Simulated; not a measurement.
# How long does r²SCAN take for Ge2SiH4?

Ge2SiH4 has 7 atoms, and is taken here as neutral and with spin multiplicity 1. A run at the r²SCAN-D4/def2-SVP level (102 basis functions) needed 0.97 s, on 2 threads of an Intel Xeon 6975P-C (Granite Rapids). Every run below took under ten seconds.

Neighbour distances: Ge–Si 2.38 Å, Ge–H 1.64 Å, Si–H 1.48 Å. No bond of normal length joins Ge2SiH3 and H, which come within 1.89 Å. Single points, run with an electronic-structure code. Each run used 2 threads of an Intel Xeon 6975P-C (Granite Rapids).

| Method | Basis | Energy (hartree) | HOMO–LUMO gap (eV) | Wall time | Notes |
| --- | --- | --- | --- | --- | --- |
| r²SCAN-D4 | def2-SVP (102 functions) | −4445.17115 | 2.12 | 0.97 s | no search from other starts |
| HF | STO-3G (49 functions) | −4391.26001 | – | 0.20 s |  |

No cost ratio is given, since the runs differ in settings.

The r²SCAN-D4/def2-SVP run was launched with `dft run input.yaml --threads 2 --pin off --max-ram 4350MiB --events-out events.jsonl --progress --plain --runs-dir runs`.

Each time is the wall time of a single run on a shared host, where other jobs can slow it. The program was a development build of December 2026, and later builds may differ in speed. Unless noted, its times include a search for a lower state from other starts. The results hold for the settings shown, and need not be converged.
